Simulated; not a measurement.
# What PBEsol and HSE06 cost for Ag16BrCl15

The system is a periodic cell of composition Ag16BrCl15. A run at the HSE06 level (64 atoms, 1×1×1 k mesh) needed 23 s, on one NVIDIA GB200 GPU and 8 threads of an Arm Neoverse V2. Every run below took under a minute.

Cell: 64 atoms, edges of 10.925 Å, angles of 90°, 20.38 Å³ per atom. Single point with forces, populations and analysis of states, computed with an electronic-structure code. Settings: plane waves to 420 eV with PAW; a 1×1×1 k mesh; no spin polarisation. HSE06 took 23 s on one NVIDIA GB200 GPU and 8 threads of an Arm Neoverse V2. Result: gap 2.25 eV, largest force 0.026 eV/Å.

Starting cell: 64 atoms, edges of 10.923 Å, angles of 90°, 20.36 Å³ per atom. Relaxation of the atoms and part of the cell, computed with an electronic-structure code. Further output: populations. Settings: plane waves to 420 eV with PAW; a 1×1×1 shifted k mesh; no spin polarisation; symmetry off. PBEsol took 3.8 s on one NVIDIA GB200 GPU and 8 threads of an Arm Neoverse V2. Result: relaxed volume 20.38 Å³/atom, gap 1.69 eV.

The HSE06 run was launched with `dft run in.yaml --threads 8 --pin off --max-ram 118750MiB --runs-dir r --events-out ev --progress --plain --backend cuda --devices 0, --max-vram 170GiB`.

Times are wall-clock times, each measured once on a host shared with other jobs, which makes it rough. Other jobs may have used the GPU too. The program was a development build of December 2026, and later builds may differ in speed. Gaps are read on the k mesh, which can miss the band edges. Results belong to these settings; their convergence is not shown here.
